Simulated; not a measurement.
# W31BiS64: results and run times by method

The system is a supercell of composition W31BiS64 with a charge of +1 per cell. A run at the HSE06 level (96 atoms, 1×1×1 shifted k mesh) finished in 2.5 min, on one NVIDIA H100 GPU and 5 threads of an AMD EPYC 7R13 (Zen 3), building on an earlier run. Every run below took under five minutes.

Cell: 96 atoms, edges of 12.508, 12.508 and 12.165 Å, angles of 90°, 90° and 120°, 17.17 Å³ per atom. Single points with forces, run with an electronic-structure code. Settings: spin-polarised; total moment held. Hardware for each run: one NVIDIA H100 GPU and 5 threads of an AMD EPYC 7R13 (Zen 3).
- PBE (plane waves to 420 eV with PAW (an earlier set); 2×2×2 shifted mesh; started from an earlier run; also populations, field gradients and analysis of states): 63 s; no gap, largest force 0.208 eV/Å, net moment 2.00 μB
- r²SCAN (plane waves to 500 eV with PAW (an earlier set); 1×1×1 shifted mesh): 38 s; gap 0.18 eV, largest force 0.324 eV/Å, net moment 2.00 μB
- HSE06 (plane waves to 420 eV with PAW (an earlier set); 1×1×1 shifted mesh; started from an earlier run; also populations, field gradients and analysis of states): 2.5 min; largest force 0.580 eV/Å

No ratio to PBE is drawn for r²SCAN or HSE06, since the runs differ in settings. At one k point in this cell, the results of HSE06 may be off.

Each time is the wall time of a single run on a shared host, where other jobs can slow it. Other jobs may have used the GPU too. The program was a development build of December 2026, and later builds may differ in speed. With spin, its times can include a search for a lower state. Gaps lie between the cell's highest filled and lowest empty level on the k mesh. The results hold for the settings shown, and need not be converged.
